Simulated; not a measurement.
The cost of calculations on SiO2

The system is a periodic cell of composition SiO2. A run at the HSE06 level (72 atoms, 1×1×1 shifted k mesh) needed 30 s, on one NVIDIA GB300 GPU and 8 threads of an Arm Neoverse V2.

Cell: 72 atoms, space group P1, edges of 9.902, 9.902 and 10.886 Å, angles of 90°, 90° and 120°, 12.84 Å³ per atom. Single points with forces, populations and analysis of states, run with an electronic-structure code. Settings: plane waves to 420 eV with PAW; a 1×1×1 shifted k mesh; no spin polarisation; symmetry off. Each run used one NVIDIA GB300 GPU and 8 threads of an Arm Neoverse V2.

Method  Gap (eV)  Largest force (eV/Å)  Wall time
PBE     4.35      36.216                6.9 s
HSE06   6.25      36.594                30 s

No cost ratio is given, because of a GPU on a shared host. The gap is 1.90 eV wider with HSE06 than with PBE. The forces show that the atoms are well away from equilibrium.

The HSE06 run was launched with:
    dft run in.yaml --threads 8 --pin off --max-ram 118750MiB --runs-dir r --events-out ev --progress --plain --backend cuda --devices 0,

Times are wall-clock times, each measured once on a host shared with other jobs, which makes it rough. Other jobs may have used the GPU too. The program was a development build of December 2026, and later builds may differ in speed. Gaps are read on the k mesh, which can miss the band edges. The 1×1×1 mesh is coarse, and a denser one would cost more. The results hold for the settings shown, and need not be converged.
